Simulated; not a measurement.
# CH6Si3: results and run times by method

CH6Si3 (SMILES C[SiH2][SiH]=[Si]) has 10 atoms, and is taken here as neutral and with spin multiplicity 1. A run at the r²SCAN-D4/def2-SVP level (98 basis functions) needed 4.8 s, on 2 threads of an Intel Xeon at 2.5 GHz (Skylake/Cascade Lake). Every run below took under ten seconds.

Neighbour distances: Si–Si 2.19 to 2.30 Å, Si–C 1.91 Å, Si–H 1.48 to 1.51 Å, C–H 1.09 Å. Single points, run with an electronic-structure code. Each one ran with 2 threads of an Intel Xeon at 2.5 GHz (Skylake/Cascade Lake).

| Method | Basis | Energy (hartree) | Wall time | Notes |
| --- | --- | --- | --- | --- |
| r²SCAN-D4 | def2-SVP (98 functions) | −909.68781 | 4.8 s | no search from other starts |
| HF | STO-3G (38 functions) | −897.56619 | 1.2 s |  |

No ratio is drawn from the two times, since the runs differ in settings.

The r²SCAN-D4/def2-SVP run was launched with `dft run input.yaml --threads 2 --pin off --max-ram 4350MiB --events-out events.jsonl --progress --plain --runs-dir runs`.

Each time is the wall time of a single run on a host shared with other jobs, which makes it rough. The times of the program are those of a development build of December 2026. Unless noted, its times include a search for a lower state from other starts. Results belong to these settings; their convergence is not shown here.
